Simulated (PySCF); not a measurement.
# The cost of calculations on C6H7ClO

C6H7ClO has 15 atoms, and is taken here as neutral and with spin multiplicity 1. A TDDFT calculation at the B3LYP/def2-SVPD level (226 basis functions) needed 93 s in PySCF, on 1 thread of an Arm Neoverse N1. Every run below took under five minutes.

Neighbour distances: C–Cl 1.75 Å, C–O 1.20 Å, C–C 1.48 to 1.84 Å, C–H 1.09 to 1.11 Å. TDDFT calculations with polarisability, run with PySCF 2.14.0 (with in-house routines). Settings: density fitting.
- PW91 (6-31G, 90 functions; 1 singlet and 2 triplets; Tamm–Dancoff): 35 s on 1 thread of an Intel Xeon Platinum 8259CL (Cascade Lake); lowest singlet excitation 4.02 eV, HOMO–LUMO gap 3.73 eV
- B3LYP (def2-SVPD, 226 functions; 8 singlets and 3 triplets; also fields on a grid): 93 s on 1 thread of an Arm Neoverse N1; lowest singlet excitation 4.15 eV, HOMO–LUMO gap 5.98 eV
- PBE0 (def2-SVPD, 226 functions; 6 singlets and 2 triplets): 58 s on 1 thread of an Intel Xeon Platinum 8259CL (Cascade Lake); lowest singlet excitation 4.16 eV, HOMO–LUMO gap 6.48 eV

No ratio to PW91/6-31G is drawn for B3LYP/def2-SVPD or PBE0/def2-SVPD, since the runs differ in hardware or settings.

Times are wall-clock times, each measured once on a host shared with other jobs, which makes it rough. Results belong to these settings; their convergence is not shown here.
